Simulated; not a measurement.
# Timings for Pb2O2: PBE, CCSD(T) and more

Pb2O2 has 4 atoms, and is taken here as neutral and with spin multiplicity 1. A run at the CCSD(T)/def2-TZVPP level (162 basis functions) finished in 64 s, on 4 threads of an Arm Neoverse V1, building on an earlier run. Every run below took under five minutes.

Neighbour distances: Pb–Pb 3.21 Å, Pb–O 2.12 Å. Single points, run with an electronic-structure code. Settings: no search from other starts; core potential; started from an earlier run. Hardware for each run: 4 threads of an Arm Neoverse V1.

| Method | Basis | Energy (hartree) | Correlation energy (hartree) | HOMO–LUMO gap (eV) | Wall time | Notes |
| --- | --- | --- | --- | --- | --- | --- |
| PBE-D4 | def2-TZVP (162 functions) | −536.26648 | – | 2.52 | 1.6 s |  |
| r²SCAN-D4 | def2-TZVP (162 functions) | −536.45279 | – | 2.95 | 3.3 s |  |
| HF | def2-TZVP (162 functions) | −533.49507 | – | 9.41 | 1.2 s |  |
| PBE0-D4 | def2-TZVP (162 functions) | −536.17457 | – | 4.48 | 2.8 s |  |
| MP2 | def2-TZVP (162 functions) | −534.78942 | −1.29434 | – | 2.4 s | 10 frozen orbitals |
| RPA@PBE | def2-TZVP (162 functions) | −535.11741 | −1.70717 | – | 4.2 s | 10 frozen orbitals |
| CCSD(T) | def2-TZVPP (162 functions) | −534.75126 | −1.25618 | – | 64 s | 10 frozen orbitals |

No ratio to PBE-D4/def2-TZVP is drawn for the higher levels, because of different settings or a start from an earlier run.

The CCSD(T)/def2-TZVPP run was launched with `dft run in.yaml --threads 4 --pin off --events-out ev --progress --plain --max-ram 4787MiB`.

Times are wall-clock times, each measured once on a shared host, where other jobs can slow it. The times of the program are those of a development build of December 2026. Results belong to these settings; their convergence is not shown here.
